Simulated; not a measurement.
GeSi3H2 at 2 levels of theory: results, times and hardware

GeSi3H2 (SMILES [H+].[H][Si-]=[Si]1[Si]#[Ge]1) has 6 atoms, and is taken here as neutral and with spin multiplicity 1. A run at the r²SCAN-D4/def2-SVP level (96 basis functions) finished in 1.9 s, on 1 thread of an Intel Xeon 6975P-C (Granite Rapids). Every run below took under ten seconds.

Neighbour distances: Ge–Si 2.49 to 2.57 Å, Si–Si 2.27 to 2.32 Å, Si–H 1.51 Å. No bond of normal length joins GeSi3H and H, which come within 2.09 Å. Single points, computed with an electronic-structure code. Each run used 1 thread of an Intel Xeon 6975P-C (Granite Rapids).

Method     Basis                    Energy (hartree)  HOMO–LUMO gap (eV)  Wall time  Notes
r²SCAN-D4  def2-SVP (96 functions)  −2945.92786       1.08                1.9 s      no search from other starts
HF         STO-3G (47 functions)    −2909.44298       –                   0.44 s

No ratio is drawn from the two times, since the runs differ in settings.

The r²SCAN-D4/def2-SVP run was launched with:
    dft run input.yaml --threads 1 --pin off --max-ram 2610MiB --events-out events.jsonl --progress --plain --runs-dir runs

Times are wall-clock times, each measured once on a host shared with other jobs, which makes it rough. The times of the program are those of a development build of December 2026. Unless noted, its times include a search for a lower state from other starts. Results belong to these settings; their convergence is not shown here.
